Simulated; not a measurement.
# How long does CCSD(T) take for C3H2FO?

C3H2FO (SMILES C=C=C([O-])F) has 7 atoms, and is taken here with a charge of −1 and with spin multiplicity 1. A run at the CCSD(T)/def2-SVPD level (122 basis functions) finished in 26 s, on 2 threads of an Intel Xeon at 2.5 GHz (Skylake/Cascade Lake). Every run below took under a minute.

Neighbour distances: C–F 1.43 Å, C–O 1.22 Å, C–C 1.33 to 1.39 Å, C–H 1.10 to 1.11 Å. Single points, computed with an electronic-structure code. Each run used 2 threads of an Intel Xeon at 2.5 GHz (Skylake/Cascade Lake).
- PBE0 (def2-TZVPD, 209 functions; also forces): 8.4 s; energy −290.37756 hartree, HOMO–LUMO gap 4.68 eV
- MP2 (def2-TZVPPD, 225 functions; 5 frozen orbitals): 11 s; energy −290.10781 hartree, correlation energy −0.96857 hartree
- CCSD(T) (def2-SVPD, 122 functions; 5 frozen orbitals): 26 s; energy −289.66019 hartree, correlation energy −0.85227 hartree

No ratio to PBE0/def2-TZVPD is drawn for MP2/def2-TZVPPD or CCSD(T)/def2-SVPD, since the runs differ in settings.

Another geometry was used too. Neighbour distances: C–F 1.52 Å, C–O 1.22 Å, C–C 1.31 to 1.33 Å, C–H 1.09 to 1.10 Å. Single point, computed with an electronic-structure code. Settings: def2-SVPD (122 functions); no search from other starts. r²SCAN-D4 took 3.3 s on 2 threads of an Intel Xeon at 2.5 GHz (Skylake/Cascade Lake). Result: energy −290.22100 hartree, HOMO–LUMO gap 3.68 eV.

The highest filled level lies above zero in at least one run, where the extra charge is then held only by the finite basis.

The CCSD(T)/def2-SVPD run was launched with `dft run input.yaml --threads 2 --pin off --max-ram 4350MiB --events-out events.jsonl --progress --plain --runs-dir runs`.

Each time is the wall time of a single run on a host shared with other jobs, which makes it rough. The program was a development build of December 2026, and later builds may differ in speed. Unless noted, its times include a search for a lower state from other starts. Results belong to these settings; their convergence is not shown here.
